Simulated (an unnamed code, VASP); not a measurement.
The cost of calculations on MgAgH3

The system is a crystal of composition MgAgH3. A relaxation of cell and atoms at the r²SCAN+rVV10 level (10 atoms, 6×6×6 k mesh) took 15 s in the unnamed code, on 4 threads of an Arm Neoverse V1.

Starting cell: 10 atoms, space group Pm-3m, edges of 5.264 Å, angles of 60°, 10.32 Å³ per atom. Relaxation of cell and atoms, run with the unnamed code. Further output: fields on a grid. Settings: plane waves to 500 eV with PAW; a 6×6×6 k mesh; no spin polarisation. r²SCAN+rVV10 took 15 s on 4 threads of an Arm Neoverse V1. Result: relaxed volume 10.39 Å³/atom, no gap.

The cell is the same as at the start above. Single point with fields on a grid, run with VASP 6.6.1. Settings: plane waves to 520 eV with PAW (Ag, H, Mg); a 6×6×6 k mesh; no spin polarisation; PBEsol. Result: no gap, pressure −0.3 GPa.

The r²SCAN+rVV10 run was launched with:
    dft run input.yaml --threads 4 --pin off --max-ram 4608MiB --backend cpu --events-out ev --progress --plain --runs-dir out

Each time is the wall time of a single run on a shared host, where other jobs can slow it. The unnamed code was a development build of December 2026, and later builds may differ in speed. The results hold for the settings shown, and need not be converged.
